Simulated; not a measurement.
# The cost of calculations on C5O5Re

C5O5Re has 11 atoms, and is taken here with a charge of −1 and with spin multiplicity 1. A run at the RPA@PBE/def2-SVPD level (250 basis functions) took 18 s, on 4 threads of an Intel Xeon Platinum 8375C (Ice Lake), building on an earlier run. Every run below took under a minute.

Neighbour distances: Re–C 1.97 to 2.00 Å, C–O 1.17 to 1.18 Å. Single points, computed with an electronic-structure code. Settings: no search from other starts; core potential; started from an earlier run. Each run used 4 threads of an Intel Xeon Platinum 8375C (Ice Lake).

| Method | Basis | Energy (hartree) | Correlation energy (hartree) | HOMO–LUMO gap (eV) | Wall time | Notes |
| --- | --- | --- | --- | --- | --- | --- |
| PBE-D4 | def2-SVPD (250 functions) | −644.26405 | – | 2.79 | 5.5 s |  |
| r²SCAN-D4 | def2-TZVPD (428 functions) | −645.19969 | – | 3.14 | 15 s |  |
| PBE0-D4 | def2-SVPD (250 functions) | −644.14199 | – | 4.57 | 9.5 s |  |
| MP2 | def2-SVPD (250 functions) | −642.97151 | −2.10149 | – | 10 s | 10 frozen orbitals |
| RPA@PBE | def2-SVPD (250 functions) | −643.64215 | −2.91376 | – | 18 s | 10 frozen orbitals |

No ratio to PBE-D4/def2-SVPD is drawn for the higher levels, because of different settings or a start from an earlier run.

The RPA@PBE/def2-SVPD run was launched with `dft run in.yaml --threads 4 --pin off --events-out ev --progress --plain --max-ram 8704MiB`.

Times are wall-clock times, each measured once on a host shared with other jobs, which makes it rough. The program was a development build of December 2026, and later builds may differ in speed. The results hold for the settings shown, and need not be converged.
